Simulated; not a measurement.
# CH5NaOSi2: results and run times by method

CH5NaOSi2 has 10 atoms, and is taken here as neutral and with spin multiplicity 1. A run at the r²SCAN-D4/def2-SVP level (104 basis functions) needed 2.1 s, on 2 threads of an Arm Neoverse V2. Every run below took under ten seconds.

Neighbour distances include: Si–Si 2.29 Å, Na–Si 2.79 to 3.26 Å, Si–O 1.57 Å, Si–C 1.93 Å. Single points, computed with an electronic-structure code. Each run used 2 threads of an Arm Neoverse V2.

| Method | Basis | Energy (hartree) | Wall time | Notes |
| --- | --- | --- | --- | --- |
| r²SCAN-D4 | def2-SVP (104 functions) | −857.15512 | 2.1 s | no search from other starts |
| HF | STO-3G (42 functions) | −845.14418 | 0.18 s |  |

No ratio is drawn from the two times, since the runs differ in settings.

The r²SCAN-D4/def2-SVP run was launched with `dft run input.yaml --threads 2 --pin off --max-ram 4350MiB --events-out events.jsonl --progress --plain --runs-dir runs`.

Times are wall-clock times, each measured once on a shared host, where other jobs can slow it. The program was a development build of December 2026, and later builds may differ in speed. Unless noted, its times include a search for a lower state from other starts. The results hold for the settings shown, and need not be converged.
